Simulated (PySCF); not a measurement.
# What PBE and B3LYP cost for C3H7FGe

C3H7FGe (SMILES C=[C]([GeH3])CF) has 12 atoms, and is taken here as neutral and with spin multiplicity 1. An NMR calculation at the B3LYP/pcSseg-1 level (144 basis functions) finished in 13 s in PySCF, on 1 thread of an Arm Neoverse V1. Every run below took under a minute.

Neighbour distances include: Ge–C 1.96 Å, C–F 1.38 Å, C–C 1.34 to 1.50 Å, Ge–H 1.54 Å. NMR calculations, computed with PySCF 2.14.0 (with in-house routines). Settings: pcSseg-1 (144 functions); density fitting.

| Method | Mean C shielding (ppm) | Mean H shielding (ppm) | HOMO–LUMO gap (eV) | Wall time | Hardware |
| --- | --- | --- | --- | --- | --- |
| KT2 | 64.3 | 26.27 | 5.19 | 20 s | 1 thread, Arm Neoverse V1 |
| PBE | 54.3 | 26.20 | 5.16 | 19 s | 1 thread, Arm Neoverse V1 |
| B3LYP | 52.7 | 26.48 | 6.88 | 13 s | 1 thread, Arm Neoverse V1 |
| PBE0 | 58.9 | 26.32 | 7.32 | 9.7 s | 1 thread, Arm Neoverse V2 |

With matching settings and hardware, B3LYP took about 0.71 times as long as PBE. A ratio under one can come from fewer iterations or a quieter host. No ratio to PBE is drawn for PBE0, since the runs differ in hardware.

Each time is the wall time of a single run on a shared host, where other jobs can slow it. Results belong to these settings; their convergence is not shown here.
